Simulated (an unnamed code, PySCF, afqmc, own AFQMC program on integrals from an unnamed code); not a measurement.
# How long does full CI take for SiH?

SiH has 2 atoms, and is taken here with a charge of +1 and with spin multiplicity 1. A run at the full CI/cc-pVTZ level (48 basis functions) needed 1.5 s in the unnamed code, on 1 thread of an Intel Xeon Platinum 8259CL (Cascade Lake).

Neighbour distances: Si–H 1.53 Å. Single points, computed with the unnamed code.

| Method | Basis | Energy (hartree) | Correlation energy (hartree) | Wall time | Hardware | Notes |
| --- | --- | --- | --- | --- | --- | --- |
| PBE | cc-pVTZ (48 functions) | −289.54444 | – | 0.57 s | 1 thread, Intel Xeon Platinum 8259CL (Cascade Lake) | unrestricted |
| r²SCAN | cc-pVTZ (48 functions) | −289.65895 | – | 2.1 s | 1 thread, Intel Xeon Platinum 8259CL (Cascade Lake) | unrestricted |
| HF | cc-pVTZ (48 functions) | −289.16364 | – | 0.57 s | 1 thread, Intel Xeon Platinum 8259CL (Cascade Lake) | unrestricted |
| B3LYP | cc-pVTZ (48 functions) | −289.72288 | – | 0.65 s | 1 thread, Intel Xeon Platinum 8259CL (Cascade Lake) | unrestricted |
| PBE0 | cc-pVTZ (48 functions) | −289.57129 | – | 0.66 s | 1 thread, Intel Xeon Platinum 8259CL (Cascade Lake) | unrestricted |
| ωB97M-V | cc-pVTZ (48 functions) | −289.68584 | – | 1.6 s | 1 thread, Intel Xeon Platinum 8259CL (Cascade Lake) | unrestricted |
| PBE-QIDH | cc-pVTZ (48 functions) | −289.48380 | – | 1.0 s | 1 thread, Intel Xeon Platinum 8259CL (Cascade Lake) | 5 frozen orbitals; unrestricted |
| RPA@PBE | cc-pVTZ (48 functions) | −289.32276 | −0.16758 | 0.78 s | 1 thread, Intel Xeon Platinum 8259CL (Cascade Lake) | 5 frozen orbitals; unrestricted |
| CCSD(T) | cc-pVTZ (48 functions) | −289.25752 | −0.09395 | 0.39 s | 1 thread, Intel Xeon Platinum 8259CL (Cascade Lake) | 5 frozen orbitals |
| CCSD(T) | def2-QZVPP (100 functions) | −289.26455 | −0.09735 | 8.0 s | 1 × NVIDIA H100 + 2 threads, AMD EPYC 7R13 (Zen 3) | 5 frozen orbitals |
| CCSDT | 6-31G (15 functions) | −289.16805 | −0.05185 | 0.91 s | 1 thread, Intel Xeon Platinum 8259CL (Cascade Lake) | 5 frozen orbitals; unrestricted |
| CCSDT(Q) | cc-pVTZ (48 functions) | −289.25797 | −0.09441 | 1.5 s | 1 thread, Intel Xeon Platinum 8259CL (Cascade Lake) | 5 frozen orbitals |
| full CI | cc-pVTZ (48 functions) | −289.25798 | – | 1.5 s | 1 thread, Intel Xeon Platinum 8259CL (Cascade Lake) | 5 frozen orbitals |

On like hardware and at like settings, full CI/cc-pVTZ took about as long as CCSDT(Q)/cc-pVTZ. CCSDT(Q)/cc-pVTZ lies 0.45 millihartree below CCSD(T)/cc-pVTZ.

Neighbour distances at the start: Si–H 1.52 Å. Geometry optimisations, run with the unnamed code.

| Method | Basis | Energy (hartree) | Correlation energy (hartree) | Wall time | Hardware | Notes |
| --- | --- | --- | --- | --- | --- | --- |
| PBE-D4 | def2-TZVPP (56 functions) | −289.54173 | – | 5.2 s | 1 thread, AMD EPYC (Zen 3) |  |
| r²SCAN-D4 | def2-TZVPP (56 functions) | −289.65496 | – | 8.7 s | 1 thread, AMD EPYC (Zen 3) |  |
| B3LYP-D4 | def2-TZVPP (56 functions) | −289.71993 | – | 6.5 s | 1 thread, AMD EPYC (Zen 3) |  |
| B2PLYP | def2-TZVPP (56 functions) | −289.57947 | – | 15 s | 1 thread, AMD EPYC (Zen 3) | 5 frozen orbitals |
| MP2 | def2-TZVPP (56 functions) | −289.22918 | −0.06984 | 6.7 s | 1 thread, AMD EPYC (Zen 3) | 5 frozen orbitals |
| CCSD(T) | cc-pV(T+d)Z | −289.25870 | −0.09384 | 2.6 s | 2 threads, Intel Xeon at 2.7 GHz | 5 frozen orbitals |

No ratio to PBE-D4/def2-TZVPP is drawn for the higher levels, because of different hardware or settings or possibly different numbers of steps. A busy host probably lengthened several of these runs.

Neighbour distances: Si–H 1.53 Å. Single point, computed with afqmc (an in-house AFQMC program). Settings: cc-pVTZ (48 functions); unrestricted; 4 correlated electrons; integrals made beforehand. AFQMC/CISD (phaseless, with the CISD trial state; statistical error 0.04 millihartree) result: energy −289.25789 hartree.

Neighbour distances: Si–H 1.53 Å. Single points, computed with PySCF 2.14.0. Settings: ccECP-cc-pVDZ (18 functions); core potential. Each run used 1 thread of an Arm Neoverse V1.

| Method | Energy (hartree) | Correlation energy (hartree) | HOMO–LUMO gap (eV) |
| --- | --- | --- | --- |
| PBE | −4.06775 | – | 2.74 |
| r²SCAN | −4.06228 | – | 3.16 |
| PBE0 | −4.06737 | – | 4.82 |
| B2PLYP | −4.05132 | – | – |
| MP2 | −4.02936 | −0.05824 | – |
| CISD | −4.05103 | −0.07991 | – |
| CCSD(T) | −4.05427 | −0.08315 | – |
| CCSDT(Q) | −4.05466 | −0.08355 | – |

No ratio to PBE is drawn for the higher levels, because of a very short run.

The full CI/cc-pVTZ run was launched with `dft run in.yaml --threads 1 --pin off --events-out ev --progress --plain --max-ram 2393MiB`.

Times are wall-clock times, each measured once on a host shared with other jobs, which makes it rough. Other jobs may have used the GPU too. The times of the unnamed code are those of a development build of December 2026. Unless noted, its times include a search for a lower state from other starts. Results belong to these settings; their convergence is not shown here.
